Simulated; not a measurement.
# How long does CCSD(T) take for C6H6NPSi?

C6H6NPSi (SMILES N#Cc1ccpc([SiH3])c1) has 15 atoms, and is taken here as neutral and with spin multiplicity 1. A run at the CCSD(T)/def2-SVP level (164 basis functions) needed 1.9 min, on 2 threads of an Intel Xeon Platinum 8259CL (Cascade Lake). Every run below took under five minutes.

Neighbour distances include: C–P 1.74 to 1.75 Å, Si–C 1.89 Å, C–N 1.16 Å, C–C 1.39 to 1.43 Å. Single points, run with an electronic-structure code. Each one ran with 2 threads of an Intel Xeon Platinum 8259CL (Cascade Lake).
- MP2 (def2-TZVPP, 385 functions; 17 frozen orbitals): 58 s; energy −916.30397 hartree, correlation energy −1.38605 hartree
- CCSD(T) (def2-SVP, 164 functions; 17 frozen orbitals): 1.9 min; energy −915.62718 hartree, correlation energy −1.24622 hartree

No cost ratio is given, since the runs differ in settings.

Another geometry was used too. Neighbour distances include: C–P 1.74 to 1.75 Å, Si–C 1.90 Å, C–N 1.15 Å, C–C 1.37 to 1.41 Å. Single point, computed with an electronic-structure code. Settings: def2-SVP (164 functions); no search from other starts. r²SCAN-D4 took 5.7 s on 2 threads of an Intel Xeon Platinum 8259CL (Cascade Lake). Result: energy −917.18575 hartree, HOMO–LUMO gap 3.65 eV.

The CCSD(T)/def2-SVP run was launched with `dft run input.yaml --threads 2 --pin off --max-ram 5220MiB --events-out events.jsonl --progress --plain --runs-dir runs`.

Times are wall-clock times, each measured once on a host shared with other jobs, which makes it rough. The times of the program are those of a development build of December 2026. Unless noted, its times include a search for a lower state from other starts. The results hold for the settings shown, and need not be converged.
